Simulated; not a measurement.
# Y3Sn at 3 levels of theory: results, times and hardware

The system is a crystal of composition Y3Sn. A run at the HSE06-D4 level (4 atoms, 4×4×4 k mesh) finished in 14 s, on 2 threads of an AMD EPYC 9R45 (Zen 5). Every run below took under five minutes.

Starting cell: 4 atoms, space group Fm-3m, edges of 5.580 Å, angles of 60°, 30.71 Å³ per atom. Relaxations of cell and atoms, computed with an electronic-structure code. Settings: a 10×10×10 k mesh; no spin polarisation.

| Method | Basis | Relaxed volume (Å³/atom) | Gap (eV) | Wall time | Hardware |
| --- | --- | --- | --- | --- | --- |
| PBE | PAW, 420 eV | 28.27 | none | 39 s | 1 thread, Arm Neoverse V2 |
| r²SCAN | PAW, 500 eV | 28.13 | none | 63 s | 1 thread, virtual AMD Turin (Zen 5) |

No ratio is drawn from the two times, since the runs differ in hardware and settings.

Another cell: 4 atoms, space group Fm-3m, edges of 5.439 Å, angles of 60°, 28.45 Å³ per atom. Single points with forces and stress, computed with an electronic-structure code. Settings: plane waves to 420 eV with PAW; no spin polarisation.

| Method | k mesh | Gap (eV) | Pressure (GPa) | Wall time | Hardware | Notes |
| --- | --- | --- | --- | --- | --- | --- |
| PBE | 6×6×6 | none | −0.3 | 2.8 s | 2 threads, Arm Neoverse V1 | also fields on a grid |
| HSE06-D4 | 4×4×4 | none | −2.1 | 14 s | 2 threads, AMD EPYC 9R45 (Zen 5) |  |

No cost ratio is given, since the runs differ in hardware and settings.

The HSE06-D4 run was launched with `dft run input.yaml --threads 2 --pin off --max-ram 5632MiB --backend cpu --events-out ev --progress --plain --runs-dir out`.

Times are wall-clock times, each measured once on a host shared with other jobs, which makes it rough. The program was a development build of December 2026, and later builds may differ in speed. The results hold for the settings shown, and need not be converged.
